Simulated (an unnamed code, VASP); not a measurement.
# What PBE and r²SCAN cost for MgGa7P8

The system is a supercell of composition MgGa7P8. A run at the r²SCAN level (16 atoms, 4×4×4 k mesh) needed 7.4 min in VASP, with 4 MPI ranks on an Intel Xeon Platinum 8488C (Sapphire Rapids).

Starting cell: 16 atoms, edges of 7.785 Å, angles of 60°, 20.85 Å³ per atom. Relaxation of the atoms, computed with the unnamed code. Further output: populations and fields on a grid. Settings: plane waves to 420 eV with PAW; a 2×2×2 k mesh; spin-polarised; PBE. Result: no gap, net moment 0.25 μB.

Another structure of this composition: 16 atoms, edges of 7.649 Å, angles of 60°, 19.78 Å³ per atom. Single point with forces, stress and populations, run with VASP 6.6.1. Settings: plane waves to 580 eV with PAW (Ga_d, Mg, P); a 4×4×4 k mesh; spin-polarised. r²SCAN took 7.4 min with 4 MPI ranks on an Intel Xeon Platinum 8488C (Sapphire Rapids). Result: no gap, pressure 4.0 GPa, largest force 0.474 eV/Å.

The time of r²SCAN includes a first step with PBE, which took 2.6 min.

Each step of the r²SCAN run was launched with `mpirun -np 4 vasp_std > vasp.out`.

Times are wall-clock times, each measured once on a shared host, where other jobs can slow it. The unnamed code was a development build of December 2026. The 2×2×2 mesh is coarse, and a denser one would cost more. Results belong to these settings; their convergence is not shown here.
